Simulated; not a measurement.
# Ti3Re: results and run times by method

The system is a crystal of composition Ti3Re. A relaxation of cell and atoms at the r²SCAN level (4 atoms, 6×6×4 k mesh) finished in 45 s, on 1 thread of an Intel Xeon Platinum 8375C (Ice Lake). Every run below took under a minute.

Starting cell: 4 atoms, space group P6/mmm, edges of 4.049, 4.049 and 4.273 Å, angles of 90°, 90° and 120°, 15.16 Å³ per atom. Relaxations of cell and atoms, run with an electronic-structure code. Settings: a 6×6×4 k mesh; no spin polarisation.

| Method | Basis | Relaxed volume (Å³/atom) | Gap (eV) | Wall time | Hardware |
| --- | --- | --- | --- | --- | --- |
| PBE | PAW, 420 eV | 21.83 | none | 14 s | 1 thread, Intel Xeon 6975P-C (Granite Rapids) |
| r²SCAN | PAW, 500 eV | 21.63 | none | 45 s | 1 thread, Intel Xeon Platinum 8375C (Ice Lake) |

No ratio is drawn from the two times, since the runs differ in hardware and settings.

The r²SCAN run was launched with `dft run input.yaml --threads 1 --pin off --max-ram 2560MiB --backend cpu --events-out ev --progress --plain --runs-dir out`.

Times are wall-clock times, each measured once on a host shared with other jobs, which makes it rough. The program was a development build of December 2026, and later builds may differ in speed. Results belong to these settings; their convergence is not shown here.
